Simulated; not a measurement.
# Timings for ZrGa63O96: PBE, HSE06 and more

The system is a supercell of composition ZrGa63O96. A run at the HSE06 level (160 atoms, 1×1×1 k mesh) took 1.8 min, on one NVIDIA H100 GPU and 4 threads of an AMD EPYC 7R13 (Zen 3), building on an earlier run. Every run below took under five minutes.

Cell: 160 atoms, edges of 12.456, 12.333 and 11.754 Å, angles of 90°, 103.7° and 90°, 10.96 Å³ per atom. Single points with forces, run with an electronic-structure code. Settings: spin-polarised; total moment held. Each one ran with one NVIDIA H100 GPU and 4 threads of an AMD EPYC 7R13 (Zen 3).

| Method | Basis | k mesh | Gap (eV) | Largest force (eV/Å) | Net moment (μB) | Wall time | Notes |
| --- | --- | --- | --- | --- | --- | --- | --- |
| PBE | PAW (an earlier set), 420 eV | 2×2×2 shifted | none | 0.029 | 1.00 | 74 s | started from an earlier run; also populations, field gradients and analysis of states |
| r²SCAN | PAW (an earlier set), 500 eV | 1×1×1 | 0.03 | 0.259 | 1.00 | 6.4 s |  |
| HSE06 | PAW (an earlier set), 420 eV | 1×1×1 | 0.16 | 0.291 | 1.00 | 1.8 min | started from an earlier run; also populations, field gradients and analysis of states |

No ratio to PBE is drawn for r²SCAN or HSE06, since the runs differ in settings. At one k point in this cell, the results of HSE06 may be off.

Each time is the wall time of a single run on a shared host, where other jobs can slow it. Other jobs may have used the GPU too. The times of the program are those of a development build of December 2026. With spin, its times can include a search for a lower state. Gaps lie between the cell's highest filled and lowest empty level on the k mesh. The results hold for the settings shown, and need not be converged.
